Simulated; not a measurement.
# How long does CCSD(T) take for C2H5BSi?

C2H5BSi has 9 atoms, and is taken here as neutral and with spin multiplicity 1. A run at the CCSD(T)/def2-TZVPP level (205 basis functions) took 57 s, on 2 threads of an Arm Neoverse V1. Every run below took under a minute.

Neighbour distances include: Si–C 1.85 Å, B–Si 1.84 Å, B–C 1.33 Å, Si–H 1.49 Å. Single points, run with an electronic-structure code. Settings: def2-TZVPP (205 functions). Hardware for each run: 2 threads of an Arm Neoverse V1.

| Method | Energy (hartree) | Correlation energy (hartree) | HOMO–LUMO gap (eV) | Wall time | Notes |
| --- | --- | --- | --- | --- | --- |
| PBE-D4 | −393.18577 | – | – | 2.6 s |  |
| r²SCAN-D4 | −393.38488 | – | – | 4.2 s |  |
| B3LYP-D4 | −393.52081 | – | – | 2.7 s |  |
| PBE0-D4 | −393.21984 | – | 3.15 | 2.9 s |  |
| ωB97M-V | −393.39253 | – | – | 10 s |  |
| CCSD(T) | −392.78330 | −0.62215 | – | 57 s | 8 frozen orbitals |

At the same numerical settings on the same kind of machine, r²SCAN-D4 took about 1.6 times as long as PBE-D4, ωB97M-V about 3.9 times and CCSD(T) about 22 times.

The CCSD(T) run was launched with `dft run in.yaml --threads 2 --pin off --events-out ev --progress --plain --max-ram 4352MiB`.

Times are wall-clock times, each measured once on a shared host, where other jobs can slow it. The times of the program are those of a development build of December 2026. Unless noted, its times include a search for a lower state from other starts. The results hold for the settings shown, and need not be converged.
